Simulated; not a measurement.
# What HF and r²SCAN cost for AlSnSiNH6

AlSnSiNH6 has 10 atoms, and is taken here as neutral and with spin multiplicity 1. A run at the r²SCAN-D4/def2-SVP level (106 basis functions) needed 1.4 s, on 2 threads of an Intel Xeon 6975P-C (Granite Rapids).

Neighbour distances include: Sn–Si 2.82 Å, Al–Sn 2.85 Å, Si–N 1.59 Å, Al–H 1.54 to 1.69 Å. No bond of normal length joins AlSnSiNH5 and H, which come within 2.17 Å. Single points, run with an electronic-structure code. Each run used 2 threads of an Intel Xeon 6975P-C (Granite Rapids).

| Method | Basis | Energy (hartree) | HOMO–LUMO gap (eV) | Wall time | Notes |
| --- | --- | --- | --- | --- | --- |
| r²SCAN-D4 | def2-SVP (106 functions) | −804.23466 | 2.15 | 1.4 s | no search from other starts; core potential |
| HF | STO-3G (56 functions) | −6544.81476 | – | 0.40 s |  |

No cost ratio is given, since the runs differ in settings.

The r²SCAN-D4/def2-SVP run was launched with `dft run input.yaml --threads 2 --pin off --max-ram 4350MiB --events-out events.jsonl --progress --plain --runs-dir runs`.

Times are wall-clock times, each measured once on a host shared with other jobs, which makes it rough. The program was a development build of December 2026, and later builds may differ in speed. Unless noted, its times include a search for a lower state from other starts. The results hold for the settings shown, and need not be converged.
